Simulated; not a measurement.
What PBE and CCSD(T) cost for CH7AlSiTe

CH7AlSiTe (SMILES [SiH3][CH2][AlH][TeH]) has 11 atoms, and is taken here as neutral and with spin multiplicity 1. A run at the CCSD(T)/def2-TZVPP level (263 basis functions) needed 3.9 min, on 4 threads of an Arm Neoverse V1. Every run below took under five minutes.

Neighbour distances include: Al–Te 2.53 Å, Si–C 1.87 Å, Al–C 1.95 Å, Te–H 1.66 Å. Single points, run with an electronic-structure code. Settings: core potential. Each run used 4 threads of an Arm Neoverse V1.

Method     Basis                       Energy (hartree)  Correlation energy (hartree)  HOMO–LUMO gap (eV)  Dipole (D)  Wall time  Notes
PBE-D4     def2-TZVPP (263 functions)  −841.97469        –                             3.72                1.19        3.1 s      also forces
r²SCAN-D4  def2-TZVPP (263 functions)  −842.35661        –                             4.22                1.29        6.0 s      also forces
B3LYP-D4   def2-TZVPP (263 functions)  −842.48750        –                             5.02                1.26        6.5 s      also forces
PBE0-D4    def2-TZVPP (263 functions)  −842.05852        –                             5.41                –           4.1 s
ωB97X-V    def2-TZVPP (263 functions)  −842.21875        –                             9.40                –           11 s
B2PLYP     def2-TZVPP (263 functions)  −841.87088        –                             –                   –           7.5 s      15 frozen orbitals
MP2        def2-QZVPP (489 functions)  −840.92890        −1.03867                      –                   –           26 s       15 frozen orbitals
CCSD(T)    def2-TZVPP (263 functions)  −840.77495        −0.90428                      –                   –           3.9 min    15 frozen orbitals

With matching settings and hardware, r²SCAN-D4/def2-TZVPP took about 1.9 times as long as PBE-D4/def2-TZVPP, and B3LYP-D4/def2-TZVPP about 2.1 times. No ratio to PBE-D4/def2-TZVPP is drawn for the other higher levels, since the runs differ in settings.

The CCSD(T)/def2-TZVPP run was launched with:
    dft run in.yaml --threads 4 --pin off --events-out ev --progress --plain --max-ram 10444MiB

Each time is the wall time of a single run on a shared host, where other jobs can slow it. The program was a development build of December 2026, and later builds may differ in speed. Unless noted, its times include a search for a lower state from other starts. The results hold for the settings shown, and need not be converged.
